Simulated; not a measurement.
# How long does RPA@HF take for C2H2F4?

C2H2F4 (SMILES FC(F)C(F)F) has 8 atoms, and is taken here as neutral and with spin multiplicity 3, which need not be its ground state. A run at the RPA@HF/cc-pVTZ-DK level (208 basis functions) finished in 40 s, on 4 threads of an Arm Neoverse V2. Every run below took under a minute.

Neighbour distances: C–F 1.34 to 1.35 Å, C–C 1.52 Å, C–H 1.10 Å. Single points, computed with an electronic-structure code. Settings: unrestricted. Hardware for each run: 4 threads of an Arm Neoverse V2.
- B3LYP (cc-pVDZ, 94 functions): 15 s; energy −476.45101 hartree
- RPA@HF (cc-pVTZ-DK, 208 functions; 6 frozen orbitals): 40 s; energy −476.34402 hartree, correlation energy −1.52936 hartree

No ratio is drawn from the two times, since the runs differ in settings.

The RPA@HF/cc-pVTZ-DK run was launched with `dft run in.yaml --threads 4 --pin off --events-out ev --progress --plain --max-ram 10444MiB`.

Times are wall-clock times, each measured once on a host shared with other jobs, which makes it rough. The times of the program are those of a development build of December 2026. Unless noted, its times include a search for a lower state from other starts. Results belong to these settings; their convergence is not shown here.
